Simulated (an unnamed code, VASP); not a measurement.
# The cost of calculations on Cs8MgSn8I24

The system is a supercell of composition Cs8MgSn8I24 with a charge of +2 per cell. A run at the HSE06 level (41 atoms, 1×1×1 shifted k mesh) took 66 s in the unnamed code, on one NVIDIA H100 GPU and 4 threads of an AMD EPYC 7R13 (Zen 3).

Cell: 41 atoms, edges of 12.314 Å, angles of 90°, 45.55 Å³ per atom. Single point with forces, populations, fields on a grid and analysis of states, run with the unnamed code. Settings: plane waves to 420 eV with PAW; a 1×1×1 shifted k mesh; no spin polarisation; symmetry off. HSE06 took 66 s on one NVIDIA H100 GPU and 4 threads of an AMD EPYC 7R13 (Zen 3). Result: gap 2.62 eV, largest force 0.040 eV/Å.

A busy host probably lengthened the run of HSE06.

The cell is the same as above. Single point with forces, stress and fields on a grid, run with VASP 6.6.1. Settings: plane waves to 400 eV with PAW (Cs_sv, I, Mg, Sn_d); a 1×1×1 shifted k mesh; no spin polarisation; symmetry off. PBEsol result: largest force 0.025 eV/Å.

The HSE06 run was launched with `dft run in.yaml --threads 4 --pin off --max-ram 42750MiB --runs-dir r --events-out ev --progress --plain --backend cuda --devices 0, --max-vram 37GiB`.

Times are wall-clock times, each measured once on a shared host, where other jobs can slow it. Other jobs may have used the GPU too. The unnamed code was a development build of December 2026, and later builds may differ in speed. Gaps lie between the cell's highest filled and lowest empty level on the k mesh. Results belong to these settings; their convergence is not shown here.
